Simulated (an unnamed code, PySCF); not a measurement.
# Timings for C5H6Cl: r²SCAN, CCSD(T) and more

C5H6Cl (SMILES Cc1c(Cl)[c+]1C) has 12 atoms, and is taken here with a charge of +1 and with spin multiplicity 1. A run at the CCSD(T)/def2-SVP level (118 basis functions) finished in 19 s in the unnamed code, on 2 threads of an Intel Xeon at 2.7 GHz.

Neighbour distances: C–Cl 1.65 Å, C–C 1.38 to 1.46 Å, C–H 1.10 Å. Single points, run with the unnamed code. Hardware for each run: 2 threads of an Intel Xeon at 2.7 GHz.

| Method | Basis | Energy (hartree) | Correlation energy (hartree) | Wall time | Notes |
| --- | --- | --- | --- | --- | --- |
| MP2 | def2-TZVPP (281 functions) | −653.07172 | −0.95692 | 14 s | 10 frozen orbitals |
| CCSD(T) | def2-SVP (118 functions) | −652.59862 | −0.85831 | 19 s | 10 frozen orbitals |

No ratio is drawn from the two times, since the runs differ in settings.

Another geometry was used too. Neighbour distances: C–Cl 1.63 Å, C–C 1.39 to 1.44 Å, C–H 1.09 Å. NMR calculation, computed with PySCF 2.14.0 (with in-house routines). Settings: aug-cc-pVDZ (196 functions); density fitting; B3LYP. Result: mean C shielding 83.6 ppm, mean H shielding 28.74 ppm, HOMO–LUMO gap 7.13 eV.

Another geometry was used too. Neighbour distances: C–Cl 1.63 Å, C–C 1.40 to 1.44 Å, C–H 1.09 Å. Single point, run with the unnamed code. Settings: def2-SVP (118 functions); no search from other starts. r²SCAN-D4 took 2.6 s on 2 threads of an Intel Xeon at 2.7 GHz. Result: energy −653.57380 hartree.

The CCSD(T)/def2-SVP run was launched with `dft run input.yaml --threads 2 --pin off --max-ram 4350MiB --events-out events.jsonl --progress --plain --runs-dir runs`.

Each time is the wall time of a single run on a host shared with other jobs, which makes it rough. The unnamed code was a development build of December 2026, and later builds may differ in speed. Unless noted, its times include a search for a lower state from other starts. Results belong to these settings; their convergence is not shown here.
